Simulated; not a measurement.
# CH2CuLiOSi at 2 levels of theory: results, times and hardware

CH2CuLiOSi (SMILES [Li][O][SiH]=[CH][Cu]) has 7 atoms, and is taken here as neutral and with spin multiplicity 1. A run at the r²SCAN-D4/def2-SVP level (96 basis functions) took 6.9 s, on 1 thread of an Intel Xeon at 2.5 GHz (Skylake/Cascade Lake). Every run below took under a minute.

Neighbour distances include: Cu–C 1.91 Å, Si–O 1.60 Å, Si–C 1.76 Å, Li–O 1.60 Å. Single points, computed with an electronic-structure code. Each run used 1 thread of an Intel Xeon at 2.5 GHz (Skylake/Cascade Lake).
- r²SCAN-D4 (def2-SVP, 96 functions; no search from other starts): 6.9 s; energy −2051.54940 hartree
- HF (STO-3G, 44 functions): 11 s; energy −2025.65497 hartree

No cost ratio is given, since the runs differ in settings.

The r²SCAN-D4/def2-SVP run was launched with `dft run input.yaml --threads 1 --pin off --max-ram 2610MiB --events-out events.jsonl --progress --plain --runs-dir runs`.

Each time is the wall time of a single run on a shared host, where other jobs can slow it. The program was a development build of December 2026, and later builds may differ in speed. Unless noted, its times include a search for a lower state from other starts. The results hold for the settings shown, and need not be converged.
